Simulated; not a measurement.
# The cost of calculations on Li62SbSe32

The system is a supercell of composition Li62SbSe32 with a charge of −1 per cell. A run at the HSE06 level (95 atoms, 1×1×1 shifted k mesh) took 68 s, on one NVIDIA GB300 GPU and 8 threads of an Arm Neoverse V2. Every run below took under five minutes.

Cell: 95 atoms, edges of 11.895 Å, angles of 90°, 17.71 Å³ per atom. Single point with forces, populations and analysis of states, run with an electronic-structure code. Settings: plane waves to 420 eV with PAW; a 1×1×1 shifted k mesh; no spin polarisation; symmetry off. HSE06 took 68 s on one NVIDIA GB300 GPU and 8 threads of an Arm Neoverse V2. Result: gap 1.63 eV, largest force 0.049 eV/Å.

Starting cell: 95 atoms, edges of 11.895 Å, angles of 90°, 17.71 Å³ per atom. Its atoms' positions may differ from those above. Relaxation of the atoms, computed with an electronic-structure code. Further output: populations. Settings: plane waves to 420 eV with PAW; a 1×1×1 shifted k mesh; no spin polarisation; symmetry off. PBEsol took 24 s on one NVIDIA GB300 GPU and 8 threads of an Arm Neoverse V2. Result: gap 0.89 eV.

The HSE06 run was launched with `dft run in.yaml --threads 8 --pin off --max-ram 118750MiB --runs-dir r --events-out ev --progress --plain --backend cuda --devices 0,`.

Each time is the wall time of a single run on a host shared with other jobs, which makes it rough. Other jobs may have used the GPU too. The program was a development build of December 2026, and later builds may differ in speed. Gaps lie between the cell's highest filled and lowest empty level on the k mesh. Results belong to these settings; their convergence is not shown here.
